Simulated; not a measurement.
# Timings for C3H7NOSi2: r²SCAN, CCSD(T) and more

C3H7NOSi2 (SMILES [SiH3]c1cnc([SiH3])o1) has 14 atoms, and is taken here as neutral and with spin multiplicity 1. A run at the CCSD(T)/def2-SVP level (141 basis functions) took 40 s, on 2 threads of an Arm Neoverse V1. Every run below took under a minute.

Neighbour distances include: Si–C 1.87 to 1.89 Å, C–O 1.38 Å, C–N 1.31 to 1.38 Å, C–C 1.38 Å. Single points, computed with an electronic-structure code. Each run used 2 threads of an Arm Neoverse V1.

| Method | Basis | Energy (hartree) | Correlation energy (hartree) | Wall time | Notes |
| --- | --- | --- | --- | --- | --- |
| MP2 | def2-TZVPP (337 functions) | −826.09168 | −1.15021 | 18 s | 15 frozen orbitals |
| CCSD(T) | def2-SVP (141 functions) | −825.48016 | −1.02733 | 40 s | 15 frozen orbitals |

No cost ratio is given, since the runs differ in settings.

Another geometry was used too. Neighbour distances include: Si–C 1.87 to 1.88 Å, C–O 1.35 to 1.36 Å, C–N 1.30 to 1.35 Å, C–C 1.37 Å. Single point, computed with an electronic-structure code. Settings: def2-SVP (141 functions); no search from other starts. r²SCAN-D4 took 3.6 s on 2 threads of an Arm Neoverse V1. Result: energy −826.90708 hartree, HOMO–LUMO gap 4.80 eV.

The CCSD(T)/def2-SVP run was launched with `dft run input.yaml --threads 2 --pin off --max-ram 5220MiB --events-out events.jsonl --progress --plain --runs-dir runs`.

Each time is the wall time of a single run on a shared host, where other jobs can slow it. The times of the program are those of a development build of December 2026. Unless noted, its times include a search for a lower state from other starts. The results hold for the settings shown, and need not be converged.
